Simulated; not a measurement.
# What PBE and PBE0 cost for C3H9BS

C3H9BS (SMILES BC(C)(C)S) has 14 atoms, and is taken here as neutral and with spin multiplicity 1. A geometry optimisation at the PBE0-D4/def2-SVP level (119 basis functions) finished in 63 s, on 2 threads of an Arm Neoverse V1. Every run below took under five minutes.

Neighbour distances at the start include: C–S 1.85 Å, C–C 1.49 to 1.51 Å, B–C 1.54 Å, S–H 1.41 Å. Geometry optimisations, run with an electronic-structure code. Settings: def2-SVP (119 functions).
- PBE-D4: 22 s on 4 threads of an Arm Neoverse V1; energy −542.15876 hartree, dipole 2.37 D
- PBE0-D4: 63 s on 2 threads of an Arm Neoverse V1; energy −542.22674 hartree, dipole 2.32 D

No ratio is drawn from the two times, since the runs differ in hardware and settings.

The PBE0-D4 run was launched with `dft run input.yaml --threads 2 --pin off --max-ram 3072MiB --backend cpu --events-out ev --progress --plain --runs-dir out`.

Each time is the wall time of a single run on a host shared with other jobs, which makes it rough. The times of the program are those of a development build of December 2026. Unless noted, its times include a search for a lower state from other starts. The results hold for the settings shown, and need not be converged.
